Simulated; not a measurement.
# MgFeO3 at 2 levels of theory: results, times and hardware

The system is a crystal of composition MgFeO3. A run at the r²SCAN level (10 atoms, 6×6×6 k mesh) finished in 2.5 min, on 1 thread of an AMD EPYC 9R45 (Zen 5).

Cell: 10 atoms, space group R-3, edges of 5.394 Å, angles of 54.6°, 9.71 Å³ per atom. Single points with forces, stress and populations, run with an electronic-structure code. Settings: a 6×6×6 k mesh; spin-polarised. Each one ran with 1 thread of an AMD EPYC 9R45 (Zen 5).

| Method | Basis | Gap (eV) | Pressure (GPa) | Largest force (eV/Å) | Net moment (μB) | Wall time | Notes |
| --- | --- | --- | --- | --- | --- | --- | --- |
| PBE | PAW, 420 eV | none | 0.0 | 0.009 | 4.00 | 89 s | started from an earlier run; also bands on a path, DOS, Bader charges and fields on a grid |
| r²SCAN | PAW, 500 eV | 0.20 | −5.0 | – | 4.00 | 2.5 min |  |

No ratio is drawn from the two times, since the runs differ in settings.

The r²SCAN run was launched with `dft run input.yaml --threads 1 --pin off --max-ram 2560MiB --backend cpu --events-out ev --progress --plain --runs-dir out`.

Times are wall-clock times, each measured once on a host shared with other jobs, which makes it rough. The program was a development build of December 2026, and later builds may differ in speed. With spin, its times can include a search for a lower state. Gaps are read on the k mesh, which can miss the band edges. Some runs may not have reached the lowest state. The results hold for the settings shown, and need not be converged.
